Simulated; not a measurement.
C3H4S: results and run times by method

C3H4S (SMILES CC=C=S) has 8 atoms, and is taken here as neutral and with spin multiplicity 1. A run at the CCSD(T)/def2-TZVPP level (191 basis functions) needed 18 s, on 2 threads of an Intel Xeon 6975P-C (Granite Rapids). Every run below took under a minute.

Neighbour distances: C–S 1.55 Å, C–C 1.30 to 1.50 Å, C–H 1.09 Å. Single points, run with an electronic-structure code. Each run used 2 threads of an Intel Xeon 6975P-C (Granite Rapids).

Method      Basis                       Energy (hartree)  Correlation energy (hartree)  HOMO–LUMO gap (eV)  Dipole (D)  Wall time  Notes
LDA         def2-TZVPP (191 functions)  −512.46272        –                             2.18                –           0.80 s
revPBE-D4   def2-TZVPP (191 functions)  −514.84474        –                             2.26                –           1.4 s
B97M-V      def2-TZVPP (191 functions)  −514.83131        –                             2.69                –           4.2 s
r²SCAN-D4   def2-TZVPP (191 functions)  −514.82942        –                             2.56                1.69        2.6 s      also forces
HSE06-D4    def2-TZVPP (191 functions)  −514.63116        –                             3.45                –           1.8 s
PBE0-D4     def2-TZVPP (191 functions)  −514.64547        –                             4.23                –           1.7 s
r²SCANh-D4  def2-TZVPP (191 functions)  −514.82046        –                             3.31                –           2.6 s
PBE-QIDH    def2-TZVPP (191 functions)  −514.53200        –                             –                   –           3.2 s      8 frozen orbitals
MP2         def2-QZVPP (361 functions)  −514.18274        −0.69893                      –                   –           13 s       8 frozen orbitals
RPA@PBE     def2-TZVPP (191 functions)  −514.50386        −1.07921                      –                   –           3.4 s      8 frozen orbitals
CCSD(T)     def2-TZVPP (191 functions)  −514.19017        −0.72247                      –                   –           18 s       8 frozen orbitals

On like hardware and at like settings, PBE-QIDH/def2-TZVPP took about 2.3 times as long as revPBE-D4/def2-TZVPP, RPA@PBE/def2-TZVPP about 2.4 times and CCSD(T)/def2-TZVPP about 13 times. No ratio to revPBE-D4/def2-TZVPP is drawn for r²SCAN-D4/def2-TZVPP or MP2/def2-QZVPP, since the runs differ in settings.

The CCSD(T)/def2-TZVPP run was launched with:
    dft run in.yaml --threads 2 --pin off --events-out ev --progress --plain --max-ram 4352MiB

Times are wall-clock times, each measured once on a shared host, where other jobs can slow it. The times of the program are those of a development build of December 2026. Unless noted, its times include a search for a lower state from other starts. The results hold for the settings shown, and need not be converged.
